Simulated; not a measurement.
The cost of calculations on C6O6Ru2Se2

C6O6Ru2Se2 has 16 atoms, and is taken here as neutral and with spin multiplicity 3, which need not be its ground state. A run at the PBE0-D4/def2-TZVP level (548 basis functions) needed 14 s, on one NVIDIA H100 GPU and 2 threads of an AMD EPYC 7R13 (Zen 3).

Neighbour distances include: Ru–Ru 2.74 Å, Ru–Se 2.55 Å, Se–Se 2.35 Å, Ru–C 1.88 to 1.91 Å. Single points, run with an electronic-structure code. Settings: def2-TZVP (548 functions); unrestricted; no search from other starts; density fitting; core potential. Each run used one NVIDIA H100 GPU and 2 threads of an AMD EPYC 7R13 (Zen 3).

Method     Energy (hartree)  Wall time  Notes
PBE-D4     −5672.16595       13 s       started from an earlier run
r²SCAN-D4  −5673.23620       13 s       started from an earlier run
PBE0-D4    −5672.13963       14 s

No ratio to PBE-D4 is drawn for r²SCAN-D4 or PBE0-D4, because of different settings or a start from an earlier run.

The PBE0-D4 run was launched with:
    dft run in.yaml --threads 2 --pin off --events-out ev --progress --plain --max-ram 32768MiB --backend cuda --devices 0, --max-vram 18GiB

Times are wall-clock times, each measured once on a shared host, where other jobs can slow it. Other jobs may have used the GPU too. The program was a development build of December 2026, and later builds may differ in speed. The results hold for the settings shown, and need not be converged.
